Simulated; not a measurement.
Timings for MgSi: PBE, full CI and more

MgSi has 2 atoms, and is taken here with a charge of +1 and with spin multiplicity 2. A run at the full CI/cc-pVDZ level (36 basis functions) took 2.5 s, on 1 thread of an AMD EPYC 9R45 (Zen 5).

Neighbour distances: Mg–Si 2.53 Å. Single points, computed with an electronic-structure code. Settings: cc-pVDZ (36 functions). Each run used 1 thread of an AMD EPYC 9R45 (Zen 5).

Method    Energy (hartree)  Correlation energy (hartree)  Wall time  Notes
PBE       −488.95030        –                             2.4 s      unrestricted
r²SCAN    −489.15820        –                             7.0 s      unrestricted
HF        −488.24154        –                             0.51 s     unrestricted
B3LYP     −489.26054        –                             1.1 s      unrestricted
PBE0      −488.99296        –                             1.1 s      unrestricted
ωB97M-V   −489.19358        –                             3.3 s      unrestricted
B2PLYP    −488.98578        –                             1.8 s      10 frozen orbitals; unrestricted
RPA@PBE   −488.39431        −0.16979                      3.9 s      10 frozen orbitals; unrestricted
CCSD(T)   −488.33552        −0.10491                      1.1 s      10 frozen orbitals; restricted open-shell
CCSDT(Q)  −488.33687        −0.10627                      3.1 s      10 frozen orbitals; restricted open-shell
full CI   −488.33692        –                             2.5 s      10 frozen orbitals; restricted open-shell

No ratio to PBE is drawn for the higher levels, because of different settings or searches for a lower state. ⟨S²⟩ of the unrestricted determinant reaches 1.28, against 0.75 for a pure spin state. CCSDT(Q) lies 1.35 millihartree below CCSD(T).

The full CI run was launched with:
    dft run in.yaml --threads 1 --pin off --events-out ev --progress --plain --max-ram 2393MiB

Each time is the wall time of a single run on a shared host, where other jobs can slow it. The program was a development build of December 2026, and later builds may differ in speed. Unless noted, its times include a search for a lower state from other starts. Results belong to these settings; their convergence is not shown here.
